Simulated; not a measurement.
# What HF and r²SCAN cost for C2H4ClMg

C2H4ClMg (SMILES [CH2]1[CH]2[Cl]->[MgH]12) has 8 atoms, and is taken here as neutral and with spin multiplicity 2. A run at the r²SCAN-D4/def2-SVP level (84 basis functions) needed 2.9 s, on 2 threads of an Arm Neoverse V1. Every run below took under ten seconds.

Neighbour distances include: Mg–Cl 2.39 Å, C–Cl 1.73 Å, Mg–C 2.23 to 2.58 Å, C–C 1.41 Å. Single points, run with an electronic-structure code. Settings: unrestricted. Each one ran with 2 threads of an Arm Neoverse V1.
- r²SCAN-D4 (def2-SVP, 84 functions; no search from other starts): 2.9 s; energy −738.43476 hartree
- HF (STO-3G, 32 functions): 0.14 s; energy −728.74670 hartree

No ratio is drawn from the two times, since the runs differ in settings.

The r²SCAN-D4/def2-SVP run was launched with `dft run input.yaml --threads 2 --pin off --max-ram 4350MiB --events-out events.jsonl --progress --plain --runs-dir runs`.

Times are wall-clock times, each measured once on a host shared with other jobs, which makes it rough. The times of the program are those of a development build of December 2026. Unless noted, its times include a search for a lower state from other starts. Results belong to these settings; their convergence is not shown here.
